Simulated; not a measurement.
# How long does CCSD(T) take for K4H4?

K4H4 has 8 atoms, and is taken here as neutral and with spin multiplicity 1. A run at the CCSD(T)/def2-TZVPP level (188 basis functions) took 69 s, on 4 threads of an Arm Neoverse V2, building on an earlier run.

Neighbour distances: K–K 3.72 to 3.90 Å, K–H 2.45 to 2.84 Å. Single points, run with an electronic-structure code. Settings: no search from other starts; started from an earlier run. Each one ran with 4 threads of an Arm Neoverse V2.
- PBE-D4 (def2-TZVP, 156 functions; also forces): 2.8 s; energy −2401.17508 hartree, HOMO–LUMO gap 2.37 eV, dipole 0.03 D
- r²SCAN-D4 (def2-TZVP, 156 functions): 5.5 s; energy −2401.90690 hartree, HOMO–LUMO gap 3.17 eV
- PBE0-D4 (def2-TZVP, 156 functions): 3.4 s; energy −2401.37132 hartree, HOMO–LUMO gap 3.83 eV
- r²SCANh-D4 (def2-TZVP, 156 functions): 6.0 s; energy −2401.90897 hartree, HOMO–LUMO gap 3.64 eV
- ωB97M-V (def2-TZVP, 156 functions): 14 s; energy −2401.94095 hartree, HOMO–LUMO gap 6.38 eV
- CCSD(T) (def2-TZVPP, 188 functions; 20 frozen orbitals): 69 s; energy −2399.71559 hartree, correlation energy −0.82228 hartree

No ratio to PBE-D4/def2-TZVP is drawn for the higher levels, since the runs differ in settings.

The CCSD(T)/def2-TZVPP run was launched with `dft run in.yaml --threads 4 --pin off --events-out ev --progress --plain --max-ram 3916MiB`.

Times are wall-clock times, each measured once on a host shared with other jobs, which makes it rough. The times of the program are those of a development build of December 2026. The results hold for the settings shown, and need not be converged.
